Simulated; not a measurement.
# The cost of calculations on C5H6ClF3

C5H6ClF3 (SMILES FC1CC(Cl)CC1(F)F) has 15 atoms, and is taken here as neutral and with spin multiplicity 3, which need not be its ground state. A run at the PBE0/def2-SVPD level (244 basis functions) took 53 s, on 4 threads of an Arm Neoverse V1.

Neighbour distances: C–Cl 1.80 Å, C–F 1.35 to 1.38 Å, C–C 1.52 to 1.55 Å, C–H 1.10 Å. Single point, run with an electronic-structure code. Settings: def2-SVPD (244 functions); unrestricted. PBE0 took 53 s on 4 threads of an Arm Neoverse V1. Result: energy −952.50715 hartree.

Another geometry was used too. Neighbour distances: C–Cl 1.78 Å, C–F 1.35 to 1.37 Å, C–C 1.52 to 1.55 Å, C–H 1.09 Å. Single point, run with an electronic-structure code. Settings: def2-SVP (160 functions); unrestricted; no search from other starts. r²SCAN-D4 took 11 s on 4 threads of an Arm Neoverse V1. Result: energy −952.84573 hartree.

The PBE0/def2-SVPD run was launched with `dft run input.yaml --threads 4 --pin off --max-ram 7830MiB --events-out events.jsonl --progress --plain --runs-dir runs`.

Times are wall-clock times, each measured once on a shared host, where other jobs can slow it. The program was a development build of December 2026, and later builds may differ in speed. Unless noted, its times include a search for a lower state from other starts. The results hold for the settings shown, and need not be converged.
